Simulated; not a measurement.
# SiOCl: results and run times by method

SiOCl has 3 atoms, and is taken here with a charge of +1 and with spin multiplicity 3, which need not be its ground state. A run at the CCSDT(Q)/cc-pVDZ level (50 basis functions) took 86 s, on 1 thread of an Arm Neoverse V1. Every run below took under five minutes.

Neighbour distances: Si–Cl 2.05 Å, Si–O 1.72 Å. Single points, run with an electronic-structure code.

| Method | Basis | Energy (hartree) | Correlation energy (hartree) | Wall time | Hardware | Notes |
| --- | --- | --- | --- | --- | --- | --- |
| BLYP | cc-pVDZ (50 functions) | −824.52985 | – | 5.5 s | 1 thread, Arm Neoverse V1 | unrestricted |
| PBE | cc-pVDZ (50 functions) | −824.11974 | – | 6.0 s | 1 thread, Arm Neoverse V1 | unrestricted |
| B97M-V | cc-pVDZ (50 functions) | −824.31193 | – | 19 s | 1 thread, Arm Neoverse V1 | unrestricted |
| r²SCAN | cc-pVDZ (50 functions) | −824.43562 | – | 12 s | 1 thread, Arm Neoverse V1 | unrestricted; also forces |
| HF | cc-pVDZ (50 functions) | −822.96340 | – | 2.5 s | 1 thread, Arm Neoverse V1 | unrestricted |
| B3LYP | cc-pVDZ (50 functions) | −824.55485 | – | 3.3 s | 1 thread, Arm Neoverse V1 | unrestricted |
| PBE0 | cc-pVDZ (50 functions) | −824.17176 | – | 3.8 s | 1 thread, Arm Neoverse V1 | unrestricted; also forces |
| ωB97M-V | cc-pVDZ (50 functions) | −824.46706 | – | 18 s | 1 thread, Arm Neoverse V1 | unrestricted; also forces |
| B2PLYP | cc-pVDZ (50 functions) | −824.19621 | – | 8.0 s | 1 thread, Arm Neoverse V1 | 11 frozen orbitals; unrestricted |
| MP2 | cc-pVDZ (50 functions) | −823.31031 | −0.35456 | 4.8 s | 1 thread, Arm Neoverse V1 | no frozen orbitals; restricted open-shell |
| RPA@PBE | cc-pVDZ (50 functions) | −823.49960 | −0.59953 | 9.5 s | 1 thread, Arm Neoverse V1 | 11 frozen orbitals; unrestricted |
| BCCD | cc-pVDZ (50 functions) | −823.32482 | −0.36143 | 16 s | 1 thread, Arm Neoverse V1 | 11 frozen orbitals; unrestricted |
| CCSD(T) | cc-pVDZ (50 functions) | −823.33845 | −0.37505 | 22 s | 1 thread, Arm Neoverse V1 | 11 frozen orbitals; unrestricted; also forces |
| CCSD(T) | def2-TZVPP (115 functions) | −823.51327 | −0.49326 | 15 s | 1 × NVIDIA H100 + 2 threads, AMD EPYC 7R13 (Zen 3) | 11 frozen orbitals; unrestricted |
| CCSDT(Q) | cc-pVDZ (50 functions) | −823.34189 | −0.37849 | 86 s | 1 thread, Arm Neoverse V1 | 11 frozen orbitals; unrestricted |

No ratio to PBE/cc-pVDZ is drawn for the higher levels, because of different hardware or settings or searches for a lower state. CCSDT(Q)/cc-pVDZ lies 3.44 millihartree below CCSD(T)/cc-pVDZ.

The CCSDT(Q)/cc-pVDZ run was launched with `dft run in.yaml --threads 1 --pin off --events-out ev --progress --plain --max-ram 2393MiB`.

Each time is the wall time of a single run on a shared host, where other jobs can slow it. Other jobs may have used the GPU too. The program was a development build of December 2026, and later builds may differ in speed. Unless noted, its times include a search for a lower state from other starts. The results hold for the settings shown, and need not be converged.
